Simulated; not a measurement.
# How long does CCSD(T) take for C4H8Sn?

C4H8Sn (SMILES C1=[CH][SnH2][CH2]C1) has 13 atoms, and is taken here as neutral and with spin multiplicity 1. A run at the CCSD(T)/def2-SVP level (122 basis functions) took 8.7 s, on 2 threads of an Intel Xeon 6975P-C (Granite Rapids). Every run below took under ten seconds.

Neighbour distances: Sn–C 2.13 to 2.17 Å, C–C 1.34 to 1.54 Å, Sn–H 1.72 Å, C–H 1.09 to 1.11 Å. Single points, run with an electronic-structure code. Settings: core potential. Hardware for each run: 2 threads of an Intel Xeon 6975P-C (Granite Rapids).
- MP2 (def2-TZVPP, 286 functions; 8 frozen orbitals): 6.6 s; energy −370.48270 hartree, correlation energy −0.99915 hartree
- CCSD(T) (def2-SVP, 122 functions; 8 frozen orbitals): 8.7 s; energy −370.04865 hartree, correlation energy −0.74623 hartree

No cost ratio is given, since the runs differ in settings.

Another geometry was used too. Neighbour distances: Sn–C 2.13 to 2.18 Å, C–C 1.32 to 1.53 Å, Sn–H 1.68 Å, C–H 1.07 to 1.09 Å. Single point, computed with an electronic-structure code. Settings: def2-SVP (122 functions); no search from other starts; core potential. r²SCAN-D4 took 1.5 s on 2 threads of an Intel Xeon 6975P-C (Granite Rapids). Result: energy −371.34282 hartree, HOMO–LUMO gap 5.81 eV.

The CCSD(T)/def2-SVP run was launched with `dft run input.yaml --threads 2 --pin off --max-ram 5220MiB --events-out events.jsonl --progress --plain --runs-dir runs`.

Each time is the wall time of a single run on a shared host, where other jobs can slow it. The program was a development build of December 2026, and later builds may differ in speed. Unless noted, its times include a search for a lower state from other starts. The results hold for the settings shown, and need not be converged.
